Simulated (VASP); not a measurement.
# What LDA and r²SCAN cost for RuF2

The system is a crystal of composition RuF2. A run at the r²SCAN level (6 atoms, 6×6×8 k mesh) took 7.8 min in VASP, with 1 MPI rank on an Intel Xeon.

Cell: 6 atoms, space group P4_2/mnm, edges of 4.779, 4.779 and 3.169 Å, angles of 90°, 12.06 Å³ per atom. Single points with forces and stress, computed with VASP 6.6.1. Settings: no spin polarisation.

| Method | Basis | k mesh | Gap (eV) | Pressure (GPa) | Largest force (eV/Å) | Wall time | Hardware |
| --- | --- | --- | --- | --- | --- | --- | --- |
| LDA | PAW (F, Ru_pv), 600 eV | 6×6×8 | none | −2.9 | 0.183 | 70 s | 1 MPI rank, Intel Xeon |
| PBEsol | PAW (F, Ru_pv), 520 eV | 4×4×6 | 0.07 | 3.2 | 0.136 | 46 s | 1 MPI rank, Intel Xeon Platinum 8259CL (Cascade Lake) |

No cost ratio is given, since the runs differ in hardware and settings.

Another cell: 6 atoms, space group P4_2/mnm, edges of 4.486, 4.486 and 3.016 Å, angles of 90°, 10.11 Å³ per atom. Single point with forces and stress, computed with VASP 6.6.1. Settings: plane waves to 660 eV with PAW (F, Ru_pv); a 6×6×8 k mesh; no spin polarisation. r²SCAN took 7.8 min with 1 MPI rank on an Intel Xeon. Result: gap 0.57 eV, pressure 55.2 GPa, largest force 1.023 eV/Å.

The forces show that the atoms are well away from equilibrium. The time of r²SCAN includes a first step with PBE, which took 2.1 min.

Each step of the r²SCAN run was launched with `mpirun -np 1 vasp_std > vasp.out`.

Each time is the wall time of a single run on a shared host, where other jobs can slow it. Gaps are read on the k mesh, which can miss the band edges. Results belong to these settings; their convergence is not shown here.
